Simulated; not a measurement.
# Timings for Si2H6O3: ωB97 and PBE-QIDH

Si2H6O3 has 11 atoms, and is taken here with a charge of +1 and with spin multiplicity 2. A run at the PBE-QIDH/aug-cc-pVDZ level (177 basis functions) needed 53 s, on 4 threads of an Arm Neoverse V2. Every run below took under a minute.

Neighbour distances: Si–O 1.62 to 1.64 Å, Si–H 1.47 to 1.49 Å, O–H 0.96 Å. Single points, run with an electronic-structure code. Settings: unrestricted. Each one ran with 4 threads of an Arm Neoverse V2.

| Method | Basis | Energy (hartree) | Wall time | Notes |
| --- | --- | --- | --- | --- |
| ωB97 | cc-pVDZ (108 functions) | −807.94886 | 20 s |  |
| PBE-QIDH | aug-cc-pVDZ (177 functions) | −807.30178 | 53 s | 13 frozen orbitals; also forces |

No cost ratio is given, since the runs differ in settings.

The PBE-QIDH/aug-cc-pVDZ run was launched with `dft run in.yaml --threads 4 --pin off --events-out ev --progress --plain --max-ram 10444MiB`.

Each time is the wall time of a single run on a shared host, where other jobs can slow it. The program was a development build of December 2026, and later builds may differ in speed. Unless noted, its times include a search for a lower state from other starts. The results hold for the settings shown, and need not be converged.
